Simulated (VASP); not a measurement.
# Ba2AgBiS at 3 levels of theory: results, times and hardware

The system is a crystal of composition Ba2AgBiS. A run at the HSE06 level (10 atoms, 3×3×1 k mesh) finished in 19 min in VASP, with 1 MPI rank on an AMD EPYC (Zen 5).

Cell: 10 atoms, space group Cmcm, edges of 4.209, 7.565 and 9.353 Å, angles of 90°, 90° and 73.8°, 28.61 Å³ per atom. Single points with forces and stress, run with VASP 6.6.1. Settings: no spin polarisation.
- LDA (plane waves to 520 eV with PAW (Ag, Ba_sv, Bi_d, S); 5×5×2 mesh; also fields on a grid): 3.4 min with 1 MPI rank on an Intel Xeon Platinum 8559C (Emerald Rapids); no gap, pressure 8.9 GPa, largest force 1.736 eV/Å
- PBE (plane waves to 520 eV with PAW (Ag, Ba_sv, Bi_d, S); 5×5×2 mesh): 6.3 min with 1 MPI rank on an Intel Xeon (Emerald Rapids); no gap, pressure 13.6 GPa, largest force 1.805 eV/Å
- HSE06 (plane waves to 400 eV with PAW (Ag, Ba_sv, Bi_d, S); 3×3×1 mesh; PRECFOCK = Fast): 19 min with 1 MPI rank on an AMD EPYC (Zen 5); gap 0.17 eV, pressure 14.2 GPa, largest force 2.184 eV/Å

No ratio to PBE is drawn for HSE06, since the runs differ in hardware and settings. The forces show that the atoms are well away from equilibrium. The time of HSE06 includes a first step with PBE, which took 45 s.

Each step of the HSE06 run was launched with `mpirun -np 1 vasp_std > vasp.out`.

Times are wall-clock times, each measured once on a host shared with other jobs, which makes it rough. Gaps are read on the k mesh, which can miss the band edges. Results belong to these settings; their convergence is not shown here.
